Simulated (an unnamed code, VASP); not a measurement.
# CrAlSb2 at 2 levels of theory: results, times and hardware

The system is a crystal of composition CrAlSb2. A relaxation of cell and atoms at the r²SCAN level (4 atoms, 10×10×8 k mesh) finished in 7.5 min in the unnamed code, on 1 thread of an Intel Xeon 6975P-C (Granite Rapids).

Starting cell: 4 atoms, space group P-4m2, edges of 4.395, 4.395 and 6.108 Å, angles of 90°, 29.50 Å³ per atom. Relaxation of cell and atoms, run with the unnamed code. Further output: populations and fields on a grid. Settings: plane waves to 500 eV with PAW; a 10×10×8 k mesh; spin-polarised. r²SCAN took 7.5 min on 1 thread of an Intel Xeon 6975P-C (Granite Rapids). Result: relaxed volume 29.49 Å³/atom, no gap, net moment 3.00 μB.

Starting cell: 4 atoms, space group P-4m2, edges of 4.461, 4.461 and 6.307 Å, angles of 90°, 31.37 Å³ per atom. Relaxation of cell and atoms, run with VASP 6.6.1. Further output: populations. Settings: plane waves to 500 eV with PAW (Al, Cr_pv, Sb); a 4×4×4 k mesh; spin-polarised; PBEsol. Result: relaxed volume 28.49 Å³/atom, no gap, net moment 3.00 μB.

The r²SCAN run was launched with `dft run input.yaml --threads 1 --pin off --max-ram 2560MiB --backend cpu --events-out ev --progress --plain --runs-dir out`.

Times are wall-clock times, each measured once on a shared host, where other jobs can slow it. The times of the unnamed code are those of a development build of December 2026. With spin, its times can include a search for a lower state. Some runs may not have reached the lowest state. Results belong to these settings; their convergence is not shown here.
